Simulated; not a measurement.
# The cost of calculations on La2GeI2

The system is a crystal of composition La2GeI2. A run at the HSE06 level (5 atoms, 4×4×4 k mesh) needed 3.6 min, on 4 threads of an Arm Neoverse V2. Every run below took under five minutes.

Cell: 5 atoms, space group R-3m, edges of 11.125 Å, angles of 23.2°, 37.49 Å³ per atom. Single points with forces and stress, run with an electronic-structure code. Settings: no spin polarisation.
- PBE (plane waves to 420 eV with PAW; 4×4×4 mesh; also fields on a grid): 4.7 s on 4 threads of an Arm Neoverse N1; gap 0.37 eV, pressure 0.9 GPa, largest force 0.037 eV/Å
- r²SCAN (plane waves to 500 eV with PAW; 6×6×6 mesh; also bands on a path): 12 s on 4 threads of an Arm Neoverse V2; gap 0.62 eV, pressure 0.8 GPa, largest force 0.008 eV/Å
- HSE06 (plane waves to 420 eV with PAW; 4×4×4 mesh; also bands on a path): 3.6 min on 4 threads of an Arm Neoverse V2; gap 0.72 eV, pressure 0.6 GPa, largest force 0.071 eV/Å
- PBE0 (plane waves to 420 eV with PAW; 4×4×4 mesh; also bands on a path and fields on a grid): 4.3 min on 4 threads of an Arm Neoverse V2; gap 1.35 eV, pressure 0.6 GPa, largest force 0.093 eV/Å

No ratio to PBE is drawn for r²SCAN, HSE06 or PBE0, since the runs differ in hardware and settings. From PBE to HSE06 the gap goes from 0.37 to 0.72 eV.

Starting cell: 5 atoms, space group R-3m, edges of 11.009 Å, angles of 23.3°, 36.58 Å³ per atom. Relaxations of cell and atoms, run with an electronic-structure code. Settings: a 6×6×6 k mesh; no spin polarisation. Each one ran with 4 threads of an Arm Neoverse V2.
- PBE-D4 (plane waves to 420 eV with PAW): 18 s; relaxed volume 36.68 Å³/atom, gap 0.34 eV
- r²SCAN+rVV10 (plane waves to 500 eV with PAW; also fields on a grid): 83 s; relaxed volume 37.49 Å³/atom, gap 0.60 eV

No cost ratio is given, since the runs differ in settings.

The HSE06 run was launched with `dft run input.yaml --threads 4 --pin off --max-ram 5529MiB --backend cpu --events-out ev --progress --plain --runs-dir out`.

Each time is the wall time of a single run on a host shared with other jobs, which makes it rough. The program was a development build of December 2026, and later builds may differ in speed. Gaps are read on the k mesh, which can miss the band edges. The results hold for the settings shown, and need not be converged.
